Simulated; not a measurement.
Timings for C7H10O: r²SCAN, CCSD(T) and more

C7H10O (SMILES C=CC(C=C)C(C)=O) has 18 atoms, and is taken here as neutral and with spin multiplicity 1. A run at the CCSD(T)/def2-SVP level (162 basis functions) took 77 s, on 2 threads of an Intel Xeon at 2.7 GHz. Every run below took under five minutes.

Neighbour distances: C–O 1.21 Å, C–C 1.34 to 1.55 Å, C–H 1.09 to 1.10 Å. Single points, run with an electronic-structure code. Hardware for each run: 2 threads of an Intel Xeon at 2.7 GHz.

Method   Basis                       Energy (hartree)  Correlation energy (hartree)  Wall time  Notes
MP2      def2-TZVPP (388 functions)  −347.21894        −1.37197                      25 s       8 frozen orbitals
CCSD(T)  def2-SVP (162 functions)    −346.69859        −1.24077                      77 s       8 frozen orbitals

No ratio is drawn from the two times, since the runs differ in settings.

Another geometry was used too. Neighbour distances: C–O 1.20 Å, C–C 1.32 to 1.53 Å, C–H 1.08 to 1.09 Å. Single point, run with an electronic-structure code. Settings: def2-SVP (162 functions); no search from other starts. r²SCAN-D4 took 2.8 s on 2 threads of an Intel Xeon at 2.7 GHz. Result: energy −347.47006 hartree, HOMO–LUMO gap 4.38 eV.

The CCSD(T)/def2-SVP run was launched with:
    dft run input.yaml --threads 2 --pin off --max-ram 5220MiB --events-out events.jsonl --progress --plain --runs-dir runs

Times are wall-clock times, each measured once on a shared host, where other jobs can slow it. The program was a development build of December 2026, and later builds may differ in speed. Unless noted, its times include a search for a lower state from other starts. The results hold for the settings shown, and need not be converged.
